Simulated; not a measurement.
# The cost of calculations on GeH4SO

GeH4SO (SMILES O[S][GeH3]) has 7 atoms, and is taken here as neutral and with spin multiplicity 1. A run at the CCSD(T)/def2-TZVPP level (177 basis functions) finished in 57 s, on 2 threads of an Arm Neoverse V1. Every run below took under a minute.

Neighbour distances: Ge–S 2.23 Å, S–O 1.67 Å, Ge–H 1.54 Å, O–H 0.96 Å. Single points, run with an electronic-structure code. Settings: def2-TZVPP (177 functions). Each run used 2 threads of an Arm Neoverse V1.
- PBE-D4: 1.9 s; energy −2552.29090 hartree
- r²SCAN-D4: 4.2 s; energy −2552.78114 hartree
- B3LYP-D4: 2.8 s; energy −2552.93061 hartree
- PBE0-D4: 2.8 s; energy −2552.37554 hartree, HOMO–LUMO gap 6.11 eV
- ωB97M-V: 8.5 s; energy −2552.68427 hartree
- CCSD(T) (15 frozen orbitals): 57 s; energy −2550.85403 hartree, correlation energy −0.73683 hartree

At the same numerical settings on the same kind of machine, r²SCAN-D4 took about 2.1 times as long as PBE-D4, ωB97M-V about 4.4 times and CCSD(T) about 29 times.

The CCSD(T) run was launched with `dft run in.yaml --threads 2 --pin off --events-out ev --progress --plain --max-ram 4352MiB`.

Times are wall-clock times, each measured once on a host shared with other jobs, which makes it rough. The program was a development build of December 2026, and later builds may differ in speed. Unless noted, its times include a search for a lower state from other starts. Results belong to these settings; their convergence is not shown here.
